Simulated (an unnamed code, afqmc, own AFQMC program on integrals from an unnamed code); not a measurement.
# Timings for GeSiH3: PBE and more

GeSiH3 has 5 atoms, and is taken here as neutral and with spin multiplicity 4, which need not be its ground state.

Neighbour distances: Ge–Si 2.35 Å, Ge–H 1.60 Å, Si–H 1.49 Å. Single points, run with the unnamed code. Settings: unrestricted.

| Method | Basis | Energy (hartree) | Correlation energy (hartree) | Wall time | Hardware | Notes |
| --- | --- | --- | --- | --- | --- | --- |
| PBE | cc-pVDZ (60 functions) | −2367.62972 | – | 3.1 s | 1 thread, Arm Neoverse V1 |  |
| r²SCAN | cc-pVDZ (60 functions) | −2368.06531 | – | 7.0 s | 1 thread, Arm Neoverse V1 |  |
| HF | cc-pVDZ (60 functions) | −2365.88192 | – | 1.6 s | 1 thread, Arm Neoverse V1 |  |
| B3LYP | cc-pVDZ (60 functions) | −2368.16422 | – | 3.5 s | 1 thread, Arm Neoverse V1 |  |
| PBE0 | cc-pVDZ (60 functions) | −2367.71645 | – | 3.7 s | 1 thread, Arm Neoverse V1 |  |
| ωB97M-V | cc-pVDZ (60 functions) | −2367.94606 | – | 16 s | 1 thread, Arm Neoverse V1 |  |
| B2PLYP | cc-pVDZ (60 functions) | −2367.54431 | – | 3.7 s | 1 thread, Arm Neoverse V1 | 19 frozen orbitals |
| MP2 | cc-pVDZ (60 functions) | −2366.02890 | −0.14697 | 1.1 s | 1 thread, Arm Neoverse V1 | 19 frozen orbitals |
| RPA@PBE | cc-pVDZ (60 functions) | −2366.17580 | −0.32533 | 4.1 s | 1 thread, Arm Neoverse V1 | 19 frozen orbitals |
| CCSD(T) | cc-pVDZ (60 functions) | −2366.07316 | −0.19124 | 4.4 s | 1 thread, Arm Neoverse V1 | 19 frozen orbitals |
| CCSD(T) | def2-QZVPP (249 functions) | −2366.21750 | −0.24263 | 16 s | 1 × NVIDIA H100 + 1 thread, AMD EPYC 7R13 (Zen 3) | 19 frozen orbitals |
| BCCD(T) | cc-pVDZ (60 functions) | −2366.07318 | −0.19126 | 4.8 s | 1 thread, Arm Neoverse V1 | 19 frozen orbitals |
| CCSDT(Q) | cc-pVDZ (60 functions) | −2366.07468 | −0.19275 | 35 s | 1 thread, Arm Neoverse V1 | 19 frozen orbitals |

No ratio to PBE/cc-pVDZ is drawn for the higher levels, because of different hardware or settings or searches for a lower state. CCSDT(Q)/cc-pVDZ lies 1.52 millihartree below CCSD(T)/cc-pVDZ.

The geometry is the same as above. Single point, computed with afqmc (an in-house AFQMC program). Settings: cc-pVQZ (217 functions); unrestricted; 11 correlated electrons; integrals made beforehand. AFQMC/CISD (phaseless, with the CISD trial state; statistical error 0.18 millihartree) result: energy −2366.21714 hartree.

The AFQMC/CISD/cc-pVQZ run was launched with `afqmc ham --method phaseless --trial cisd --walkers 200 --populations 10 --least-time 60 --time-step 0.005 --steps-per-block 50 --equilibration-blocks 28 --max-blocks 4000 --target-error 0.0002 --factor-cut 1e-05 --start spin_pure --seed 5672 --release-times 0.24,0.51,0.99,1.62,2.4 --release-step 0.03 --release-every 3 --taylor-order 6`.

Each time is the wall time of a single run on a shared host, where other jobs can slow it. Other jobs may have used the GPU too. The times of the unnamed code are those of a development build of December 2026. Unless noted, its times include a search for a lower state from other starts. Results belong to these settings; their convergence is not shown here.
